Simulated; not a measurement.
# The cost of calculations on BaMnAuS3

The system is a crystal of composition BaMnAuS3. A run at the r²SCAN level (6 atoms, 6×6×10 k mesh) needed 3.5 min, on 1 thread of an Intel Xeon Platinum 8259CL (Cascade Lake). Every run below took under five minutes.

Starting cell: 6 atoms, space group P-6m2, edges of 6.009, 6.009 and 4.660 Å, angles of 90°, 90° and 120°, 24.29 Å³ per atom. Relaxation of cell and atoms, computed with an electronic-structure code. Further output: populations. Settings: plane waves to 420 eV with PAW; a 3×3×3 k mesh; spin-polarised. PBE took 1.7 min on 1 thread of an Intel Xeon Platinum 8259CL (Cascade Lake). Result: relaxed volume 21.57 Å³/atom, no gap, net moment 3.31 μB.

Another cell: 6 atoms, space group P-6m2, edges of 6.554, 6.554 and 3.505 Å, angles of 90°, 90° and 120°, 21.73 Å³ per atom. Single point with forces, stress and populations, computed with an electronic-structure code. Settings: plane waves to 500 eV with PAW; a 6×6×10 k mesh; spin-polarised. r²SCAN took 3.5 min on 1 thread of an Intel Xeon Platinum 8259CL (Cascade Lake). Result: no gap, pressure 0.2 GPa, largest force 0.305 eV/Å, net moment 3.99 μB.

The r²SCAN run was launched with `dft run input.yaml --threads 1 --pin off --max-ram 2560MiB --backend cpu --events-out ev --progress --plain --runs-dir out`.

Each time is the wall time of a single run on a shared host, where other jobs can slow it. The times of the program are those of a development build of December 2026. With spin, its times can include a search for a lower state. The 3×3×3 mesh is coarse, and a denser one would cost more. Some runs may not have reached the lowest state. Results belong to these settings; their convergence is not shown here.
